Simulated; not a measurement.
# The cost of calculations on W2AuN3

The system is a crystal of composition W2AuN3. A run at the r²SCAN level (6 atoms, 14×14×14 k mesh) took 3.2 min, on 1 thread of an Arm Neoverse V1.

Cell: 6 atoms, space group I4mm, edges of 9.658 Å, angles of 162.7°, 162.7° and 24.6°, 13.30 Å³ per atom. Single points with forces and stress, run with an electronic-structure code. Settings: a 14×14×14 k mesh; no spin polarisation. Each one ran with 1 thread of an Arm Neoverse V1.

| Method | Basis | Gap (eV) | Pressure (GPa) | Largest force (eV/Å) | Wall time | Notes |
| --- | --- | --- | --- | --- | --- | --- |
| PBE | PAW, 420 eV | none | 0.0 | 0.003 | 6.8 min | also bands on a path, DOS, Bader charges, populations and fields on a grid |
| r²SCAN | PAW, 500 eV | none | −4.7 | 0.800 | 3.2 min |  |

No cost ratio is given, since the runs differ in settings.

The r²SCAN run was launched with `dft run input.yaml --threads 1 --pin off --max-ram 2560MiB --backend cpu --events-out ev --progress --plain --runs-dir out`.

Times are wall-clock times, each measured once on a host shared with other jobs, which makes it rough. The program was a development build of December 2026, and later builds may differ in speed. Results belong to these settings; their convergence is not shown here.
